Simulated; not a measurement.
# C2H3GaMg: results and run times by method

C2H3GaMg has 7 atoms, and is taken here as neutral and with spin multiplicity 1. A run at the r²SCAN-D4/def2-SVP level (93 basis functions) finished in 3.6 s, on 2 threads of an Intel Xeon at 2.5 GHz (Skylake/Cascade Lake).

Neighbour distances include: Ga–C 2.18 Å, Mg–C 2.38 to 2.68 Å, C–C 1.22 Å, Mg–H 1.60 to 1.71 Å. Single points, computed with an electronic-structure code. Each run used 2 threads of an Intel Xeon at 2.5 GHz (Skylake/Cascade Lake).
- r²SCAN-D4 (def2-SVP, 93 functions; no search from other starts): 3.6 s; energy −2202.38294 hartree, HOMO–LUMO gap 3.15 eV
- HF (STO-3G, 40 functions): 2.7 s; energy −2174.34694 hartree

No ratio is drawn from the two times, since the runs differ in settings.

The r²SCAN-D4/def2-SVP run was launched with `dft run input.yaml --threads 2 --pin off --max-ram 4350MiB --events-out events.jsonl --progress --plain --runs-dir runs`.

Times are wall-clock times, each measured once on a shared host, where other jobs can slow it. The times of the program are those of a development build of December 2026. Unless noted, its times include a search for a lower state from other starts. Results belong to these settings; their convergence is not shown here.
